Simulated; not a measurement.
# CH2AlS at 6 levels of theory: results, times and hardware

CH2AlS has 5 atoms, and is taken here with a charge of +1 and with spin multiplicity 1. A run at the CCSD(T)/def2-TZVPP level (143 basis functions) took 7.5 s, on 2 threads of an AMD EPYC 7R32. Every run below took under ten seconds.

Neighbour distances include: Al–S 2.24 Å, C–S 1.65 Å, Al–C 1.89 Å, Al–H 1.55 Å. Single points, run with an electronic-structure code. Settings: def2-TZVPP (143 functions). Hardware for each run: 2 threads of an AMD EPYC 7R32.
- PBE-D4: 1.1 s; energy −679.29212 hartree
- r²SCAN-D4: 2.1 s; energy −679.56843 hartree
- B3LYP-D4: 1.4 s; energy −679.69185 hartree
- PBE0-D4: 1.5 s; energy −679.34660 hartree, HOMO–LUMO gap 4.53 eV
- ωB97M-V: 4.2 s; energy −679.59557 hartree
- CCSD(T) (11 frozen orbitals): 7.5 s; energy −678.65250 hartree, correlation energy −0.42627 hartree

At the same numerical settings on the same kind of machine, r²SCAN-D4 took about 2.0 times as long as PBE-D4, ωB97M-V about 4.0 times and CCSD(T) about 7.2 times.

The CCSD(T) run was launched with `dft run in.yaml --threads 2 --pin off --events-out ev --progress --plain --max-ram 4352MiB`.

Times are wall-clock times, each measured once on a host shared with other jobs, which makes it rough. The times of the program are those of a development build of December 2026. Unless noted, its times include a search for a lower state from other starts. The results hold for the settings shown, and need not be converged.
